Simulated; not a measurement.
# How long does MP2 take for V5?

V5 has 5 atoms, and is taken here with a charge of −1 and with spin multiplicity 1. A run at the MP2/def2-TZVPD level (240 basis functions) finished in 60 s, on 4 threads of an AMD EPYC 9R45 (Zen 5), building on an earlier run. Every run below took under five minutes.

Neighbour distances: V–V 1.79 to 3.46 Å. Single points, computed with an electronic-structure code. Settings: def2-TZVPD (240 functions); no search from other starts; started from an earlier run. Hardware for each run: 4 threads of an AMD EPYC 9R45 (Zen 5).

| Method | Energy (hartree) | Correlation energy (hartree) | HOMO–LUMO gap (eV) | Wall time | Notes |
| --- | --- | --- | --- | --- | --- |
| PBE-D4 | −4718.86666 | – | 0.31 | 3.1 s | also forces |
| B97M-V | −4718.65049 | – | 0.34 | 10 s |  |
| r²SCAN-D4 | −4719.71958 | – | 0.40 | 5.5 s |  |
| LC-ωPBE | −4718.61784 | – | 4.65 | 14 s |  |
| PBE0-D4 | −4718.66862 | – | 1.60 | 9.0 s |  |
| ωB97X-V | −4718.91321 | – | 4.51 | 65 s |  |
| MP2 | −4715.85558 | −2.40766 | – | 60 s | 25 frozen orbitals |

No ratio to PBE-D4 is drawn for the higher levels, since the runs differ in settings. The highest filled level lies above zero in at least one run, where the extra charge is then held only by the finite basis.

The MP2 run was launched with `dft run in.yaml --threads 4 --pin off --events-out ev --progress --plain --max-ram 4787MiB`.

Times are wall-clock times, each measured once on a host shared with other jobs, which makes it rough. The times of the program are those of a development build of December 2026. Results belong to these settings; their convergence is not shown here.
